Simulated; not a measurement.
# AlGeSiHF2: results and run times by method

AlGeSiHF2 has 6 atoms, and is taken here as neutral and with spin multiplicity 1. A run at the r²SCAN-D4/def2-SVP level (101 basis functions) took 1.8 s, on 1 thread of an Intel Xeon 6975P-C (Granite Rapids).

Neighbour distances include: Ge–Si 2.34 Å, Al–Ge 2.68 Å, Al–Si 2.58 Å, Al–F 1.66 to 1.73 Å. Single points, run with an electronic-structure code. Each run used 1 thread of an Intel Xeon 6975P-C (Granite Rapids).

| Method | Basis | Energy (hartree) | HOMO–LUMO gap (eV) | Wall time | Notes |
| --- | --- | --- | --- | --- | --- |
| r²SCAN-D4 | def2-SVP (101 functions) | −2808.52735 | 0.54 | 1.8 s | no search from other starts |
| HF | STO-3G (47 functions) | −2772.93033 | – | 0.30 s |  |

No cost ratio is given, since the runs differ in settings.

The r²SCAN-D4/def2-SVP run was launched with `dft run input.yaml --threads 1 --pin off --max-ram 2610MiB --events-out events.jsonl --progress --plain --runs-dir runs`.

Each time is the wall time of a single run on a host shared with other jobs, which makes it rough. The times of the program are those of a development build of December 2026. Unless noted, its times include a search for a lower state from other starts. The results hold for the settings shown, and need not be converged.
